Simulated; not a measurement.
# What r²SCAN and CCSD(T) cost for BSiH4S

BSiH4S (SMILES [SiH2+]BS) has 7 atoms, and is taken here with a charge of +1 and with spin multiplicity 1. A run at the CCSD(T)/def2-TZVP level (129 basis functions) took 19 s, on 1 thread of an Intel Xeon at 2.5 GHz (Skylake/Cascade Lake).

Neighbour distances include: B–S 1.75 Å, B–Si 1.97 Å, S–H 1.34 Å, Si–H 1.46 to 1.47 Å. Single points, run with an electronic-structure code. Each run used 1 thread of an Intel Xeon at 2.5 GHz (Skylake/Cascade Lake).

| Method | Basis | Energy (hartree) | HOMO–LUMO gap (eV) | Wall time | Notes |
| --- | --- | --- | --- | --- | --- |
| r²SCAN-D4 | def2-SVP (70 functions) | −714.30587 | 2.73 | 4.8 s | no search from other starts |
| HF | STO-3G (27 functions) | −705.27600 | – | 1.1 s |  |

No cost ratio is given, since the runs differ in settings. A busy host probably lengthened the run of r²SCAN-D4/def2-SVP.

Another geometry was used too. Neighbour distances include: B–S 1.74 Å, B–Si 1.99 Å, S–H 1.36 Å, Si–H 1.49 Å. Single point, computed with an electronic-structure code. Settings: def2-TZVP (129 functions). CCSD(T) (11 frozen orbitals) took 19 s on 1 thread of an Intel Xeon at 2.5 GHz (Skylake/Cascade Lake). Result: energy −713.64437 hartree, correlation energy −0.42488 hartree.

The CCSD(T)/def2-TZVP run was launched with `dft run input.yaml --threads 1 --pin off --max-ram 2610MiB --events-out events.jsonl --progress --plain --runs-dir runs`.

Each time is the wall time of a single run on a host shared with other jobs, which makes it rough. The times of the program are those of a development build of December 2026. Unless noted, its times include a search for a lower state from other starts. Results belong to these settings; their convergence is not shown here.
